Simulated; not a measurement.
# C3H7AlSi at 2 levels of theory: results, times and hardware

C3H7AlSi (SMILES C#C[CH]([AlH2])[SiH3]) has 12 atoms, and is taken here as neutral and with spin multiplicity 1. A geometry optimisation at the PBE0/STO-3G level (40 basis functions) finished in 98 s, on 1 thread of an Arm Neoverse V1. Every run below took under five minutes.

Neighbour distances at the start include: Si–C 1.90 Å, Al–C 1.97 Å, C–C 1.18 to 1.47 Å, Si–H 1.44 to 1.49 Å. Geometry optimisations, computed with an electronic-structure code.
- PBE-D4 (def2-SVP, 113 functions): 50 s on 4 threads of an Arm Neoverse V1; energy −649.67810 hartree, dipole 1.28 D
- PBE0 (STO-3G, 40 functions): 98 s on 1 thread of an Arm Neoverse V1; energy −642.31220 hartree, dipole 1.12 D

No ratio is drawn from the two times, since the runs differ in hardware and settings.

The PBE0/STO-3G run was launched with `dft run input.yaml --threads 1 --pin off --max-ram 2048MiB --backend cpu --events-out ev --progress --plain --runs-dir out`.

Times are wall-clock times, each measured once on a host shared with other jobs, which makes it rough. The times of the program are those of a development build of December 2026. Unless noted, its times include a search for a lower state from other starts. Results belong to these settings; their convergence is not shown here.
